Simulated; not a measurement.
# What LDA and CCSD(T) cost for C3H4O3

C3H4O3 (SMILES COC1OC1=O) has 10 atoms, and is taken here as neutral and with spin multiplicity 1. A run at the CCSD(T)/def2-TZVPP level (242 basis functions) finished in 45 s, on 4 threads of an AMD EPYC 9R45 (Zen 5). Every run below took under a minute.

Neighbour distances: C–O 1.18 to 1.54 Å, C–C 1.45 Å, C–H 1.09 Å. Single points, computed with an electronic-structure code. Hardware for each run: 4 threads of an AMD EPYC 9R45 (Zen 5).

| Method | Basis | Energy (hartree) | Correlation energy (hartree) | HOMO–LUMO gap (eV) | Dipole (D) | Wall time | Notes |
| --- | --- | --- | --- | --- | --- | --- | --- |
| LDA | def2-TZVPP (242 functions) | −339.82078 | – | 5.10 | – | 0.45 s |  |
| BLYP-D4 | def2-TZVPP (242 functions) | −342.42381 | – | 5.23 | – | 0.65 s |  |
| B97M-V | def2-TZVPP (242 functions) | −342.41679 | – | 5.98 | – | 2.1 s |  |
| r²SCAN-D4 | def2-TZVPP (242 functions) | −342.30860 | – | 5.75 | 4.67 | 1.3 s | also forces |
| HSE06-D4 | def2-TZVPP (242 functions) | −342.09375 | – | 7.10 | – | 1.0 s |  |
| LC-ωPBE | def2-TZVPP (242 functions) | −342.26851 | – | 13.14 | – | 0.85 s |  |
| PBE0-D4 | def2-TZVPP (242 functions) | −342.11025 | – | 7.90 | – | 0.90 s |  |
| PBE-QIDH | def2-TZVPP (242 functions) | −342.04888 | – | – | – | 1.7 s | 6 frozen orbitals |
| MP2 | def2-QZVPP (462 functions) | −341.87845 | −1.26698 | – | – | 6.5 s | 6 frozen orbitals |
| RPA@PBE | def2-TZVPP (242 functions) | −342.34386 | −1.82339 | – | – | 1.6 s | 6 frozen orbitals |
| CCSD(T) | def2-TZVPP (242 functions) | −341.84176 | −1.24557 | – | – | 45 s | 6 frozen orbitals |

On like hardware and at like settings, PBE-QIDH/def2-TZVPP took about 0.81 times as long as B97M-V/def2-TZVPP, RPA@PBE/def2-TZVPP about 0.79 times and CCSD(T)/def2-TZVPP about 21 times. A ratio under one can come from fewer iterations or a quieter host. No ratio to B97M-V/def2-TZVPP is drawn for LC-ωPBE/def2-TZVPP, PBE0-D4/def2-TZVPP or MP2/def2-QZVPP, because of different settings or a very short run.

The CCSD(T)/def2-TZVPP run was launched with `dft run in.yaml --threads 4 --pin off --events-out ev --progress --plain --max-ram 10444MiB`.

Each time is the wall time of a single run on a shared host, where other jobs can slow it. The program was a development build of December 2026, and later builds may differ in speed. Unless noted, its times include a search for a lower state from other starts. The results hold for the settings shown, and need not be converged.
